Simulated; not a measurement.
# CH8AlN2 at 2 levels of theory: results, times and hardware

CH8AlN2 has 12 atoms, and is taken here with a charge of +1 and with spin multiplicity 1. A run at the r²SCAN-D4/def2-SVP level (100 basis functions) took 0.84 s, on 2 threads of an Intel Xeon 6975P-C (Granite Rapids). Every run below took under ten seconds.

Neighbour distances include: Al–N 1.90 Å, C–N 1.31 Å, Al–H 1.52 to 1.54 Å, N–H 1.01 to 1.02 Å. No bond of normal length joins CH6AlN2, H and H, which come within 0.85 Å. Single points, computed with an electronic-structure code. Each run used 2 threads of an Intel Xeon 6975P-C (Granite Rapids).

| Method | Basis | Energy (hartree) | HOMO–LUMO gap (eV) | Wall time | Notes |
| --- | --- | --- | --- | --- | --- |
| r²SCAN-D4 | def2-SVP (100 functions) | −394.29444 | 4.97 | 0.84 s | no search from other starts |
| HF | STO-3G (32 functions) | −388.37340 | – | 0.10 s |  |

No cost ratio is given, since the runs differ in settings.

The r²SCAN-D4/def2-SVP run was launched with `dft run input.yaml --threads 2 --pin off --max-ram 4350MiB --events-out events.jsonl --progress --plain --runs-dir runs`.

Each time is the wall time of a single run on a host shared with other jobs, which makes it rough. The program was a development build of December 2026, and later builds may differ in speed. Unless noted, its times include a search for a lower state from other starts. Results belong to these settings; their convergence is not shown here.
